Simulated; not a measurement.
The cost of calculations on GaSi2H4

GaSi2H4 (SMILES [SiH]1=[SiH][GaH2-]1) has 7 atoms, and is taken here with a charge of −1 and with spin multiplicity 1. A run at the r²SCAN-D4/def2-SVPD level (118 basis functions) finished in 2.7 s, on 2 threads of an Intel Xeon Platinum 8259CL (Cascade Lake). Every run below took under ten seconds.

Neighbour distances: Ga–Si 2.46 to 2.47 Å, Si–Si 2.32 Å, Ga–H 1.74 Å, Si–H 1.59 Å. Single points, computed with an electronic-structure code. Each one ran with 2 threads of an Intel Xeon Platinum 8259CL (Cascade Lake).

Method     Basis                      Energy (hartree)  HOMO–LUMO gap (eV)  Wall time  Notes
r²SCAN-D4  def2-SVPD (118 functions)  −2505.70377       0.44                2.7 s      no search from other starts
HF         STO-3G (40 functions)      −2474.09535       –                   0.89 s

No ratio is drawn from the two times, since the runs differ in settings.

The r²SCAN-D4/def2-SVPD run was launched with:
    dft run input.yaml --threads 2 --pin off --max-ram 4350MiB --events-out events.jsonl --progress --plain --runs-dir runs

Times are wall-clock times, each measured once on a shared host, where other jobs can slow it. The program was a development build of December 2026, and later builds may differ in speed. Unless noted, its times include a search for a lower state from other starts. The results hold for the settings shown, and need not be converged.
